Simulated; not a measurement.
# What PBE and HSE06 cost for MnO2

The system is a crystal of composition MnO2. A run at the HSE06 level (6 atoms, 8×8×2 k mesh) needed 2.9 min, on one NVIDIA H100 GPU and 2 threads of an AMD EPYC 7R13 (Zen 3).

Cell: 6 atoms, space group P6_3/mmc, edges of 2.855, 2.855 and 10.222 Å, angles of 90°, 90° and 120°, 12.03 Å³ per atom. Single points with forces, stress and bands on a path, run with an electronic-structure code. Settings: spin-polarised.

| Method | Basis | k mesh | Gap (eV) | Pressure (GPa) | Largest force (eV/Å) | Net moment (μB) | Wall time | Hardware |
| --- | --- | --- | --- | --- | --- | --- | --- | --- |
| LDA | all-electron LAPW | 11×11×3 | 0.51 | −7.9 | 0.591 | 6.00 | 92 s | 4 threads, Intel Xeon at 2.5 GHz (Skylake/Cascade Lake) |
| PBEsol | all-electron LAPW | 11×11×3 | 0.81 | −2.3 | 0.188 | 6.00 | 1.8 min | 4 threads, Intel Xeon at 2.5 GHz (Skylake/Cascade Lake) |
| r²SCAN | PAW, 500 eV | 11×11×3 | 2.02 | −1.0 | 0.116 | 6.00 | 44 s | 2 threads, Arm Neoverse V1 |
| HSE06 | PAW, 420 eV | 8×8×2 | 3.62 | −3.2 | 0.445 | 6.00 | 2.9 min | 1 × NVIDIA H100 + 2 threads, AMD EPYC 7R13 (Zen 3) |
| PBE0 | PAW, 420 eV | 8×8×2 | 4.38 | −3.3 | 0.457 | 6.00 | 2.8 min | 1 × NVIDIA H100 + 2 threads, AMD EPYC 7R13 (Zen 3) |

No ratio to LDA is drawn for r²SCAN, HSE06 or PBE0, since the runs differ in hardware and settings.

The starting cell is the same as above. Relaxations of cell and atoms, run with an electronic-structure code. Further output: fields on a grid. Settings: an 11×11×3 k mesh; spin-polarised. Hardware for each run: 2 threads of an Intel Xeon 6975P-C (Granite Rapids).

| Method | Basis | Relaxed volume (Å³/atom) | Gap (eV) | Net moment (μB) | Wall time |
| --- | --- | --- | --- | --- | --- |
| PBE | PAW, 420 eV | 13.51 | 1.04 | 6.00 | 78 s |
| r²SCAN | PAW, 500 eV | 12.21 | 2.02 | 6.00 | 47 s |

No cost ratio is given, since the runs differ in settings.

The r²SCAN (relaxation) run was launched with `dft run input.yaml --threads 2 --pin off --max-ram 5632MiB --backend cpu --events-out ev --progress --plain --runs-dir out`.

Times are wall-clock times, each measured once on a host shared with other jobs, which makes it rough. Other jobs may have used the GPU too. The program was a development build of December 2026, and later builds may differ in speed. With spin, its times can include a search for a lower state. Gaps are read on the k mesh, which can miss the band edges. Some runs may not have reached the lowest state. Results belong to these settings; their convergence is not shown here.
